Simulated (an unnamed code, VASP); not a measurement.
# Timings for NbAgO3: PBE, HSE06 and more

The system is a crystal of composition NbAgO3. A run at the HSE06 level (5 atoms, 4×4×4 k mesh) took 38 s in the unnamed code, on one NVIDIA H100 GPU and 2 threads of an AMD EPYC 7R13 (Zen 3).

Cell: 5 atoms, space group Pm-3m, edges of 3.961 Å, angles of 90°, 12.43 Å³ per atom. Single points with forces and stress, run with the unnamed code. Settings: no spin polarisation.

| Method | Basis | k mesh | Gap (eV) | Pressure (GPa) | Wall time | Hardware | Notes |
| --- | --- | --- | --- | --- | --- | --- | --- |
| PBE | PAW, 420 eV | 6×6×6 | 1.45 | 4.7 | 1.9 s | 2 threads, AMD EPYC 7R13 (Zen 3) | also bands on a path |
| r²SCAN | PAW, 500 eV | 4×4×4 | 1.79 | 0.0 | 2.6 s | 4 threads, Arm Neoverse N1 | also fields on a grid |
| HF | PAW, 420 eV | 4×4×4 | 10.96 | −0.7 | 52 s | 1 × NVIDIA H100 + 2 threads, AMD EPYC 7R13 (Zen 3) | also bands on a path |
| HSE06 | PAW, 420 eV | 4×4×4 | 2.70 | −1.8 | 38 s | 1 × NVIDIA H100 + 2 threads, AMD EPYC 7R13 (Zen 3) | also bands on a path and fields on a grid |
| PBE0 | PAW, 420 eV | 4×4×4 | 3.44 | −1.9 | 59 s | 1 × NVIDIA H100 + 2 threads, AMD EPYC 7R13 (Zen 3) | also bands on a path |

No ratio to PBE is drawn for r²SCAN, HSE06 or PBE0, since the runs differ in hardware and settings.

Starting cell: 5 atoms, space group Pm-3m, edges of 3.992 Å, angles of 90°, 12.73 Å³ per atom. Relaxations of cell and atoms, run with VASP 6.6.1. Settings: a 6×6×6 k mesh; no spin polarisation.

| Method | Basis | Relaxed volume (Å³/atom) | Gap (eV) | Hardware |
| --- | --- | --- | --- | --- |
| PBEsol | PAW (Ag, Nb_sv, O), 600 eV | 12.29 | 1.38 | 1 MPI rank, Intel Xeon Platinum 8375C (Ice Lake) |
| r²SCAN | PAW (Ag, Nb_sv, O), 660 eV | 12.42 | 1.78 | 1 MPI rank, AMD EPYC 7R13 (Zen 3) |

Each step of the r²SCAN (VASP) run was launched with `mpirun -np 1 vasp_std > vasp.out`.

Each time is the wall time of a single run on a host shared with other jobs, which makes it rough. Other jobs may have used the GPU too. The times of the unnamed code are those of a development build of December 2026. Gaps are read on the k mesh, which can miss the band edges. Results belong to these settings; their convergence is not shown here.
